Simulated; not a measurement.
Mo19S36 at 3 levels of theory: results, times and hardware

The system is a supercell of composition Mo19S36 with a charge of +4 per cell. A run at the HSE06 level (55 atoms, 1×1×1 shifted k mesh) took 22 s, on one NVIDIA H100 GPU and 2 threads of an AMD EPYC 7R13 (Zen 3), building on an earlier run. Every run below took under a minute.

Cell: 55 atoms, edges of 9.367, 9.367 and 12.083 Å, angles of 90°, 90° and 120°, 16.69 Å³ per atom. Single points with forces, run with an electronic-structure code. Settings: a 1×1×1 shifted k mesh; no spin polarisation. Hardware for each run: one NVIDIA H100 GPU and 2 threads of an AMD EPYC 7R13 (Zen 3).

Method  Basis                         Gap (eV)  Largest force (eV/Å)  Wall time  Notes
PBE     PAW (an earlier set), 550 eV  0.13      0.019                 2.9 s
r²SCAN  PAW (an earlier set), 500 eV  0.28      0.237                 3.9 s
HSE06   PAW (an earlier set), 420 eV  –         0.609                 22 s       started from an earlier run; also populations and analysis of states

No ratio to PBE is drawn for r²SCAN or HSE06, since the runs differ in settings. At one k point in this cell, the results of HSE06 may be off.

Times are wall-clock times, each measured once on a shared host, where other jobs can slow it. Other jobs may have used the GPU too. The times of the program are those of a development build of December 2026. Gaps lie between the cell's highest filled and lowest empty level on the k mesh. The 1×1×1 mesh is coarse, and a denser one would cost more. The results hold for the settings shown, and need not be converged.
